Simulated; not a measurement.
# AuI2: results and run times by method

AuI2 has 3 atoms, and is taken here with a charge of −1 and with spin multiplicity 3, which need not be its ground state. A run at the RPA@PBE/def2-TZVPD level (161 basis functions) finished in 7.0 s, on 4 threads of an Arm Neoverse V1, building on an earlier run. Every run below took under a minute.

Neighbour distances: Au–I 2.77 Å. Single points, run with an electronic-structure code. Settings: def2-TZVPD (161 functions); unrestricted; no search from other starts; core potential; started from an earlier run. Each run used 4 threads of an Arm Neoverse V1.

| Method | Energy (hartree) | Correlation energy (hartree) | Wall time | Notes |
| --- | --- | --- | --- | --- |
| BLYP-D4 | −731.16704 | – | 3.6 s |  |
| PBE-D4 | −731.30565 | – | 2.9 s |  |
| B97M-V | −731.23040 | – | 11 s |  |
| r²SCAN-D4 | −731.57732 | – | 6.0 s |  |
| HF | −728.21901 | – | 7.0 s |  |
| PBE0-D4 | −731.30318 | – | 4.6 s |  |
| ωB97M-V | −731.14704 | – | 15 s |  |
| PBE-QIDH | −730.80254 | – | 8.0 s | 8 frozen orbitals |
| RPA@PBE | −729.96940 | −1.80178 | 7.0 s | 8 frozen orbitals |

No ratio to PBE-D4 is drawn for the higher levels, because of a start from an earlier run. The highest filled level lies above zero in at least one run, where the extra charge is then held only by the finite basis.

The RPA@PBE run was launched with `dft run in.yaml --threads 4 --pin off --events-out ev --progress --plain --max-ram 3916MiB`.

Times are wall-clock times, each measured once on a shared host, where other jobs can slow it. The program was a development build of December 2026, and later builds may differ in speed. Results belong to these settings; their convergence is not shown here.
